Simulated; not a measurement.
# BPH2S: results and run times by method

BPH2S (SMILES B1P=[SH]1) has 5 atoms, and is taken here as neutral and with spin multiplicity 1. A run at the r²SCAN-D4/def2-SVP level (60 basis functions) finished in 3.0 s, on 2 threads of an Intel Xeon at 2.5 GHz (Skylake/Cascade Lake). Every run below took under ten seconds.

Neighbour distances include: P–S 2.20 Å, B–S 1.92 Å, B–P 1.74 Å, S–H 1.35 Å. Single points, run with an electronic-structure code. Hardware for each run: 2 threads of an Intel Xeon at 2.5 GHz (Skylake/Cascade Lake).
- r²SCAN-D4 (def2-SVP, 60 functions; no search from other starts): 3.0 s; energy −765.25020 hartree
- HF (STO-3G, 25 functions): 1.0 s; energy −755.57232 hartree

No ratio is drawn from the two times, since the runs differ in settings.

The r²SCAN-D4/def2-SVP run was launched with `dft run input.yaml --threads 2 --pin off --max-ram 4350MiB --events-out events.jsonl --progress --plain --runs-dir runs`.

Each time is the wall time of a single run on a shared host, where other jobs can slow it. The program was a development build of December 2026, and later builds may differ in speed. Unless noted, its times include a search for a lower state from other starts. The results hold for the settings shown, and need not be converged.
